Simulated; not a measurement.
# The cost of calculations on C4H2B

C4H2B (SMILES [C-]#CB1C=C1) has 7 atoms, and is taken here with a charge of −1 and with spin multiplicity 1. A run at the CCSD(T)/def2-SVPD level (116 basis functions) took 9.6 s, on 2 threads of an Arm Neoverse V1. Every run below took under ten seconds.

Neighbour distances: C–C 1.26 to 1.35 Å, B–C 1.47 to 1.51 Å, C–H 1.10 Å. Single points, run with an electronic-structure code. Hardware for each run: 2 threads of an Arm Neoverse V1.
- MP2 (def2-TZVPPD, 219 functions; 5 frozen orbitals): 4.2 s; energy −177.95084 hartree, correlation energy −0.69682 hartree
- CCSD(T) (def2-SVPD, 116 functions; 5 frozen orbitals): 9.6 s; energy −177.71847 hartree, correlation energy −0.65778 hartree

No cost ratio is given, since the runs differ in settings.

Another geometry was used too. Neighbour distances: C–C 1.25 to 1.34 Å, B–C 1.46 to 1.53 Å, C–H 1.09 Å. Single point, computed with an electronic-structure code. Settings: def2-SVPD (116 functions); no search from other starts. r²SCAN-D4 took 1.6 s on 2 threads of an Arm Neoverse V1. Result: energy −178.11934 hartree.

The CCSD(T)/def2-SVPD run was launched with `dft run input.yaml --threads 2 --pin off --max-ram 4350MiB --events-out events.jsonl --progress --plain --runs-dir runs`.

Times are wall-clock times, each measured once on a shared host, where other jobs can slow it. The times of the program are those of a development build of December 2026. Unless noted, its times include a search for a lower state from other starts. Results belong to these settings; their convergence is not shown here.
